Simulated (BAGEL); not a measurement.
# C3H4ClN at 3 levels of theory: results, times and hardware

C3H4ClN (SMILES C=C(Cl)C=N) has 9 atoms, and is taken here as neutral and with spin multiplicity 1. A run at the B3LYP/6-31G* level (82 basis functions) needed 11 s in BAGEL, on 1 thread of an Arm Neoverse V2. Every run below took under a minute.

Neighbour distances include: C–Cl 1.74 Å, C–N 1.25 Å, C–C 1.33 to 1.47 Å, N–H 1.02 Å. Single points, run with BAGEL 1.2.2. Settings: 6-31G* (82 functions); density fitting with qzvpp-jkfit. Hardware for each run: 1 thread of an Arm Neoverse V2.

| Method | Energy (hartree) | HOMO–LUMO gap (eV) | Dipole (D) | Wall time |
| --- | --- | --- | --- | --- |
| HF | −629.81501 | 12.67 | 2.75 | 1.9 s |
| B3LYP | −631.62155 | 5.81 | 2.34 | 11 s |
| PBE0 | −631.25225 | 6.26 | 2.39 | 11 s |

No ratio to HF is drawn for B3LYP or PBE0, because of a very short run.

The B3LYP run was launched with `BAGEL_NUM_THREADS=1 BAGEL dft.json > dft.out`.

Each time is the wall time of a single run on a host shared with other jobs, which makes it rough. The results hold for the settings shown, and need not be converged.
